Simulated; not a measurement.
# CH5ClSi2 at 4 levels of theory: results, times and hardware

CH5ClSi2 (SMILES C[Si]([SiH2+])Cl) has 9 atoms, and is taken here with a charge of +1 and with spin multiplicity 2. A run at the CCSD(T)/def2-SVP level (93 basis functions) needed 11 s, on 2 threads of an Intel Xeon 6975P-C (Granite Rapids).

Neighbour distances include: Si–Cl 2.01 Å, Si–Si 2.24 Å, Si–C 1.83 Å, Si–H 1.48 Å. Single points, computed with an electronic-structure code. Settings: unrestricted. Each one ran with 2 threads of an Intel Xeon 6975P-C (Granite Rapids).
- PBE0 (def2-TZVPD, 214 functions; also forces): 8.7 s; energy −1079.63162 hartree
- MP2 (def2-TZVPP, 227 functions; 16 frozen orbitals): 6.6 s; energy −1078.51351 hartree, correlation energy −0.56075 hartree
- CCSD(T) (def2-SVP, 93 functions; 16 frozen orbitals): 11 s; energy −1078.04599 hartree, correlation energy −0.50716 hartree

No ratio to PBE0/def2-TZVPD is drawn for MP2/def2-TZVPP or CCSD(T)/def2-SVP, since the runs differ in settings.

Another geometry was used too. Neighbour distances include: Si–Cl 1.98 Å, Si–Si 2.26 Å, Si–C 1.89 Å, Si–H 1.46 Å. Single point, run with an electronic-structure code. Settings: def2-SVP (93 functions); unrestricted; no search from other starts. r²SCAN-D4 took 1.5 s on 2 threads of an Intel Xeon 6975P-C (Granite Rapids). Result: energy −1079.55810 hartree.

The CCSD(T)/def2-SVP run was launched with `dft run input.yaml --threads 2 --pin off --max-ram 4350MiB --events-out events.jsonl --progress --plain --runs-dir runs`.

Each time is the wall time of a single run on a shared host, where other jobs can slow it. The times of the program are those of a development build of December 2026. Unless noted, its times include a search for a lower state from other starts. Results belong to these settings; their convergence is not shown here.
